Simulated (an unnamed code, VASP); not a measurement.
# GdB2: results and run times by method

The system is a crystal of composition GdB2.

Starting cell: 3 atoms, space group P6/mmm, edges of 3.306, 3.306 and 3.957 Å, angles of 90°, 90° and 120°, 12.49 Å³ per atom. Relaxations at fixed volume, computed with the unnamed code. Further output: populations. Settings: an 8×8×6 k mesh; spin-polarised; started from an earlier run. Each run used 4 threads of an Arm Neoverse V1.

| Method | Basis | Gap (eV) | Net moment (μB) | Wall time | Notes |
| --- | --- | --- | --- | --- | --- |
| LDA+U | PAW, 420 eV | none | 7.25 | 4.2 s | U = 6 eV on Gd |
| PBE-D4+U | PAW, 420 eV | none | 7.26 | 5.2 s | U = 6 eV on Gd |
| r²SCAN-D4+U | PAW, 500 eV | none | 7.36 | 9.5 s | U = 4 eV on Gd |

No ratio to PBE-D4+U is drawn for r²SCAN-D4+U, since the runs differ in settings.

Another cell: 3 atoms, space group P6/mmm, edges of 3.298, 3.298 and 3.916 Å, angles of 90°, 90° and 60°, 12.29 Å³ per atom. Single point with forces, stress and populations, run with VASP 6.6.1. Settings: plane waves to 520 eV with PAW (B, Gd); a 4×4×3 k mesh; spin-polarised; HSE06. Result: no gap, pressure 2.6 GPa, net moment 7.14 μB.

HSE06 includes a first step with PBE.

Each step of the HSE06 run was launched with `mpirun -np 1 vasp_std > vasp.out`.

Each time is the wall time of a single run on a host shared with other jobs, which makes it rough. The times of the unnamed code are those of a development build of December 2026. The 4×4×3 mesh is coarse, and a denser one would cost more. Results belong to these settings; their convergence is not shown here.
